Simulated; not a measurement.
# Timings for Be3Se2: PBE, CCSD(T) and more

Be3Se2 has 5 atoms, and is taken here as neutral and with spin multiplicity 1. A run at the CCSD(T)/def2-TZVPP level (153 basis functions) took 46 s, on 4 threads of an Arm Neoverse V1, building on an earlier run. Every run below took under a minute.

Neighbour distances: Be–Se 2.16 Å, Be–Be 2.32 Å. Single points, run with an electronic-structure code. Settings: no search from other starts; started from an earlier run. Hardware for each run: 4 threads of an Arm Neoverse V1.
- PBE-D4 (def2-TZVP, 153 functions; also forces): 2.2 s; energy −4846.61540 hartree, HOMO–LUMO gap 1.13 eV
- r²SCAN-D4 (def2-TZVP, 153 functions): 5.5 s; energy −4847.36582 hartree, HOMO–LUMO gap 1.29 eV
- LC-ωPBE (def2-TZVP, 153 functions): 2.4 s; energy −4846.65851 hartree, HOMO–LUMO gap 5.59 eV
- PBE0-D4 (def2-TZVP, 153 functions): 3.0 s; energy −4846.77564 hartree, HOMO–LUMO gap 2.30 eV
- ωB97M-V (def2-TZVP, 153 functions): 9.0 s; energy −4847.12217 hartree, HOMO–LUMO gap 5.43 eV
- CCSD(T) (def2-TZVPP, 153 functions; 18 frozen orbitals): 46 s; energy −4844.45276 hartree, correlation energy −0.82236 hartree

No ratio to PBE-D4/def2-TZVP is drawn for the higher levels, since the runs differ in settings.

The CCSD(T)/def2-TZVPP run was launched with `dft run in.yaml --threads 4 --pin off --events-out ev --progress --plain --max-ram 3916MiB`.

Each time is the wall time of a single run on a shared host, where other jobs can slow it. The program was a development build of December 2026, and later builds may differ in speed. Results belong to these settings; their convergence is not shown here.
